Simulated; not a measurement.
# Na2NH3S at 5 levels of theory: results, times and hardware

Na2NH3S (SMILES NS.[Na][Na]) has 7 atoms, and is taken here as neutral and with spin multiplicity 1. A run at the B2PLYP/cc-pVTZ level (174 basis functions) finished in 14 s, on 1 thread of an Intel Xeon at 2.7 GHz. Every run below took under a minute.

Neighbour distances: N–S 1.72 Å, Na–Na 2.74 Å, S–H 1.34 Å, N–H 1.01 Å. No bond of normal length joins Na2 and NH3S, which come within 2.70 Å. Single points, computed with an electronic-structure code. Settings: cc-pVTZ (174 functions). Each run used 1 thread of an Intel Xeon at 2.7 GHz.
- HF: 4.8 s; energy −777.44304 hartree
- B3LYP: 8.7 s; energy −779.40321 hartree
- r²SCAN0-D4: 13 s; energy −779.19879 hartree
- r²SCAN50-D3(BJ): 14 s; energy −779.17607 hartree
- B2PLYP (8 frozen orbitals): 14 s; energy −778.94932 hartree

On like hardware and at like settings, B2PLYP took about 1.6 times as long as B3LYP.

The B2PLYP run was launched with `dft run job.yaml --threads 1 --pin off --max-ram 2610MiB --events-out events.jsonl --progress --plain --runs-dir runs`.

Each time is the wall time of a single run on a shared host, where other jobs can slow it. The program was a development build of December 2026, and later builds may differ in speed. Unless noted, its times include a search for a lower state from other starts. The results hold for the settings shown, and need not be converged.
